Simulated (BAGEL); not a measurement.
# C2HCl2S at 3 levels of theory: results, times and hardware

C2HCl2S (SMILES [S-]C(Cl)=CCl) has 6 atoms, and is taken here with a charge of −1 and with spin multiplicity 1. A run at the B3LYP/cc-pVDZ level (87 basis functions) needed 8.7 s in BAGEL, on 1 thread of an Arm Neoverse V2.

Neighbour distances: C–Cl 1.74 to 1.79 Å, C–S 1.67 Å, C–C 1.34 Å, C–H 1.07 Å. Single points, computed with BAGEL 1.2.2. Settings: cc-pVDZ (87 functions); density fitting with qzvpp-jkfit. Hardware for each run: 1 thread of an Arm Neoverse V2.
- HF: 2.8 s; energy −1392.86235 hartree, HOMO–LUMO gap 11.64 eV
- B3LYP: 8.7 s; energy −1395.49265 hartree, HOMO–LUMO gap 5.24 eV
- PBE0: 8.7 s; energy −1394.92379 hartree, HOMO–LUMO gap 5.63 eV

No ratio to HF is drawn for B3LYP or PBE0, because of a very short run.

The B3LYP run was launched with `BAGEL_NUM_THREADS=1 BAGEL calc.json > calc.out`.

Times are wall-clock times, each measured once on a host shared with other jobs, which makes it rough. The results hold for the settings shown, and need not be converged.
